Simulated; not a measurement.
# How long does HSE06 take for K2SnBr6?

The system is a crystal of composition K2SnBr6. A run at the HSE06 level (18 atoms, 2×2×2 k mesh) finished in 2.2 min, on one NVIDIA H100 GPU and 4 threads of an AMD EPYC 7R13 (Zen 3). Every run below took under five minutes.

Cell: 18 atoms, space group P2_1/c, edges of 7.448, 7.726 and 12.858 Å, angles of 90°, 124.9° and 90°, 33.72 Å³ per atom. Single points with forces, stress and bands on a path, run with an electronic-structure code. Settings: no spin polarisation. Each run used one NVIDIA H100 GPU and 4 threads of an AMD EPYC 7R13 (Zen 3).

| Method | Basis | k mesh | Gap (eV) | Pressure (GPa) | Largest force (eV/Å) | Wall time | Notes |
| --- | --- | --- | --- | --- | --- | --- | --- |
| PBE | PAW, 420 eV | 4×4×4 | 1.84 | 1.1 | 0.183 | 38 s | also fields on a grid |
| r²SCAN | PAW, 500 eV | 4×4×4 | 2.22 | 0.0 | 0.001 | 37 s |  |
| HSE06 | PAW, 420 eV | 2×2×2 | 2.90 | 0.1 | 0.140 | 2.2 min | also fields on a grid |
| PBE0 | PAW, 420 eV | 2×2×2 | 3.62 | 0.1 | 0.150 | 2.3 min |  |

No ratio to PBE is drawn for r²SCAN, HSE06 or PBE0, since the runs differ in settings.

Starting cell: 18 atoms, space group P2_1/c, edges of 7.649, 7.997 and 13.090 Å, angles of 90°, 125.2° and 90°, 36.36 Å³ per atom. Relaxation of cell and atoms, run with an electronic-structure code. Settings: plane waves to 500 eV with PAW; a 4×4×2 k mesh; no spin polarisation. r²SCAN took 42 s on one NVIDIA H100 GPU and 4 threads of an AMD EPYC 7R13 (Zen 3). Result: relaxed volume 33.72 Å³/atom, gap 2.22 eV.

Times are wall-clock times, each measured once on a shared host, where other jobs can slow it. Other jobs may have used the GPU too. The times of the program are those of a development build of December 2026. Gaps are read on the k mesh, which can miss the band edges. Results belong to these settings; their convergence is not shown here.
